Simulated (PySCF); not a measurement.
# What BLYP and MP2 cost for C4H7FSi

C4H7FSi (SMILES CC1=C(F)[SiH2]C1) has 13 atoms, and is taken here as neutral and with spin multiplicity 1. A run at the MP2/3-21G level (72 basis functions) took 11 s in PySCF, on 1 thread of an Intel Xeon at 2.7 GHz.

Neighbour distances include: Si–C 1.89 to 1.93 Å, C–F 1.36 Å, C–C 1.34 to 1.51 Å, Si–H 1.46 Å. Single points with forces, run with PySCF 2.14.0. Hardware for each run: 1 thread of an Intel Xeon at 2.7 GHz.
- BLYP (6-31G**, 123 functions): 2.0 min; energy −545.79935 hartree, HOMO–LUMO gap 4.96 eV, dipole 1.45 D
- HF (def2-SVP, 123 functions): 37 s; energy −543.58124 hartree, HOMO–LUMO gap 13.25 eV, dipole 2.08 D
- B3LYP (6-31G*, 108 functions; Cartesian functions): 85 s; energy −545.92224 hartree, HOMO–LUMO gap 6.62 eV, dipole 1.60 D
- M06-2X (6-31G**, 123 functions): 2.7 min; energy −545.76837 hartree, HOMO–LUMO gap 9.00 eV, dipole 1.68 D
- PBE0 (def2-SVP, 123 functions): 2.3 min; energy −545.23803 hartree, HOMO–LUMO gap 7.20 eV, dipole 1.69 D
- MP2 (3-21G, 72 functions; 10 frozen orbitals): 11 s; energy −541.45982 hartree, correlation energy −0.52770 hartree

On like hardware and at like settings, M06-2X/6-31G** took about 1.4 times as long as BLYP/6-31G**. No ratio to BLYP/6-31G** is drawn for B3LYP/6-31G*, PBE0/def2-SVP or MP2/3-21G, since the runs differ in settings.

The MP2/3-21G run was launched with `OMP_NUM_THREADS=1 python input.py`.

Each time is the wall time of a single run on a host shared with other jobs, which makes it rough. The results hold for the settings shown, and need not be converged.
